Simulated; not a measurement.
# What PBEsol and r²SCAN cost for Sn12Se12

The system is a slab of composition Sn12Se12. A run at the r²SCAN level (24 atoms, 6×2×1 k mesh) took 1.7 min, on 8 threads of an Arm Neoverse V1. Every run below took under five minutes.

Cell: 24 atoms, edges of 4.356, 11.481 and 26.454 Å, angles of 90°. Single points with forces, run with an electronic-structure code. Settings: no spin polarisation. Each run used 8 threads of an Arm Neoverse V1.
- PBEsol (plane waves to 420 eV with PAW (an earlier set); 4×2×1 mesh): 34 s; gap 0.82 eV, largest force 0.031 eV/Å
- r²SCAN (plane waves to 500 eV with PAW (an earlier set); 6×2×1 mesh): 1.7 min; gap 1.08 eV, largest force 0.187 eV/Å

No ratio is drawn from the two times, since the runs differ in settings.

The r²SCAN run was launched with `dft run input.yaml --threads 8 --pin off --max-ram 18432MiB --backend cpu --events-out ev --progress --plain --runs-dir out`.

Each time is the wall time of a single run on a shared host, where other jobs can slow it. The times of the program are those of a development build of December 2026. Gaps lie between the cell's highest filled and lowest empty level on the k mesh. Results belong to these settings; their convergence is not shown here.
